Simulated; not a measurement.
# How long does HSE06 take for GeSi16N24?

The system is a supercell of composition GeSi16N24 with a charge of −4 per cell. A run at the HSE06 level (41 atoms, 1×1×1 shifted k mesh) finished in 12 s, on 8 threads of an Intel Xeon 6975P-C (Granite Rapids). Every run below took under a minute.

Cell: 41 atoms, edges of 7.663, 7.663 and 8.778 Å, angles of 90°, 90° and 120°, 10.89 Å³ per atom. Single points with forces, computed with an electronic-structure code. Settings: no spin polarisation. Each run used 8 threads of an Intel Xeon 6975P-C (Granite Rapids).
- PBE (plane waves to 420 eV with PAW (an earlier set); 2×2×2 shifted mesh): 3.2 s; gap 3.85 eV, largest force 0.164 eV/Å
- r²SCAN (plane waves to 500 eV with PAW (an earlier set); 1×1×1 shifted mesh): 2.6 s; gap 4.55 eV, largest force 0.518 eV/Å
- HSE06 (plane waves to 420 eV with PAW (an earlier set); 1×1×1 shifted mesh): 12 s; gap 5.41 eV, largest force 0.601 eV/Å

No ratio to PBE is drawn for r²SCAN or HSE06, since the runs differ in settings.

The HSE06 run was launched with `dft run input.yaml --threads 8 --pin off --max-ram 18841MiB --backend cpu --events-out ev --progress --plain --runs-dir out`.

Times are wall-clock times, each measured once on a host shared with other jobs, which makes it rough. The program was a development build of December 2026, and later builds may differ in speed. Gaps lie between the cell's highest filled and lowest empty level on the k mesh. The 1×1×1 mesh is coarse, and a denser one would cost more. Results belong to these settings; their convergence is not shown here.
